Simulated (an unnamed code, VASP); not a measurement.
# BeAuCl3: PBEsol and r²SCAN

The system is a crystal of composition BeAuCl3. A relaxation of cell and atoms at the r²SCAN+rVV10 level (5 atoms, 4×4×4 k mesh) needed 33 min in VASP, with 1 MPI rank on an Intel Xeon.

Starting cell: 5 atoms, space group R3m, edges of 5.443 Å, angles of 79.8°, 30.88 Å³ per atom. Relaxation of cell and atoms, run with VASP 6.6.1. Settings: plane waves to 660 eV with PAW (Au, Be, Cl); a 4×4×4 k mesh; no spin polarisation. r²SCAN+rVV10 took 33 min with 1 MPI rank on an Intel Xeon. Result: relaxed volume 31.60 Å³/atom, no gap.

The time of r²SCAN+rVV10 includes a first relaxation with PBE, which took 5.1 min.

Starting cell: 10 atoms, space group P1, edges of 5.449, 5.375 and 10.844 Å, angles of 79.5°, 80.3° and 80.1°, 30.45 Å³ per atom. Relaxation of cell and atoms, run with the unnamed code. Settings: plane waves to 420 eV with PAW; a 4×4×2 k mesh; no spin polarisation; PBEsol. Result: relaxed volume 27.64 Å³/atom, gap 3.34 eV.

Each step of the r²SCAN+rVV10 run was launched with `mpirun -np 1 vasp_std > vasp.out`.

Times are wall-clock times, each measured once on a host shared with other jobs, which makes it rough. The unnamed code was a development build of December 2026. Gaps are read on the k mesh, which can miss the band edges. Results belong to these settings; their convergence is not shown here.
